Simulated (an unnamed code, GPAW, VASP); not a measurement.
Timings for MnSe: PBE, B3LYP and more

The system is a crystal of composition MnSe. A relaxation of cell and atoms at the B3LYP level (2 atoms, 4×4×4 k mesh) needed 84 s in the unnamed code, on 2 threads of an Arm Neoverse V1.

Starting cell: 2 atoms, space group Fm-3m, edges of 3.867 Å, angles of 60°, 20.44 Å³ per atom. Relaxations of cell and atoms, computed with the unnamed code. Settings: spin-polarised. Each run used 2 threads of an Arm Neoverse V1.

Method     Basis        k mesh  Relaxed volume (Å³/atom)  Gap (eV)  Net moment (μB)  Wall time  Notes
PBE        PAW, 420 eV  8×8×8   19.60                     none      4.67             8.7 s
r²SCAN-D4  PAW, 500 eV  8×8×8   20.13                     none      4.98             19 s       also fields on a grid
HF         PAW, 420 eV  4×4×4   23.72                     7.52      5.00             2.3 min
B3LYP      PAW, 420 eV  4×4×4   21.73                     1.53      5.00             84 s
HSE06      PAW, 420 eV  4×4×4   20.81                     1.09      5.00             63 s
PBE0       PAW, 420 eV  4×4×4   20.81                     1.77      5.00             67 s       also fields on a grid

No ratio to PBE is drawn for the higher levels, since the runs differ in settings.

The cell is the same as at the start above. Single points with populations, computed with VASP 6.6.1. Settings: spin-polarised.

Method  Basis                    k mesh    Gap (eV)  Pressure (GPa)  Net moment (μB)  Hardware                                                 Notes
PBE     PAW (Mn_pv, Se), 520 eV  8×8×8     none      −2.5            4.71             1 MPI rank, Intel Xeon Platinum 8488C (Sapphire Rapids)
r²SCAN  PAW (Mn_pv, Se), 520 eV  14×14×14  0.02      0.2             4.99             1 MPI rank, Intel Xeon Platinum 8259CL (Cascade Lake)    also fields on a grid
HSE06   PAW (Mn_pv, Se), 400 eV  4×4×4     1.02      0.8             4.99             1 MPI rank, Intel Xeon Platinum 8375C (Ice Lake)

The cell is the same as above. Single points, run with GPAW 26.7.0. Settings: spin-polarised.

Method  Basis        k mesh  Gap (eV)  Pressure (GPa)  Net moment (μB)  Hardware                      Notes
PBE     PAW, 600 eV  8×8×8   none      −2.6            4.69             1 thread, Arm Neoverse V2     also stress
r²SCAN  PAW, 500 eV  7×7×7   –         –               4.97             1 thread, Arm Neoverse V2     also stress
HSE06   PAW, 500 eV  3×3×3   1.60      –               5.00             4 MPI ranks, Arm Neoverse V2

No ratio to PBE is drawn for r²SCAN or HSE06, since the runs differ in hardware or settings.

The cell is the same as above. Single points with forces and stress, run with the unnamed code. Settings: plane waves to 420 eV with PAW; spin-polarised.

Method  k mesh  Gap (eV)  Pressure (GPa)  Net moment (μB)  Wall time  Hardware                                            Notes
PBE     8×8×8   none      −2.5            4.71             5.0 s      2 threads, Arm Neoverse V1                          also bands on a path
PBE0    6×6×6   1.68      0.9             5.00             52 s       1 × NVIDIA H100 + 2 threads, AMD EPYC 7R13 (Zen 3)

No cost ratio is given, since the runs differ in hardware and settings.

The B3LYP run was launched with:
    dft run input.yaml --threads 2 --pin off --max-ram 5632MiB --backend cpu --events-out ev --progress --plain --runs-dir out

Each time is the wall time of a single run on a host shared with other jobs, which makes it rough. Other jobs may have used the GPU too. The times of the unnamed code are those of a development build of December 2026. With spin, its times can include a search for a lower state. Gaps are read on the k mesh, which can miss the band edges. Some runs may not have reached the lowest state. Results belong to these settings; their convergence is not shown here.
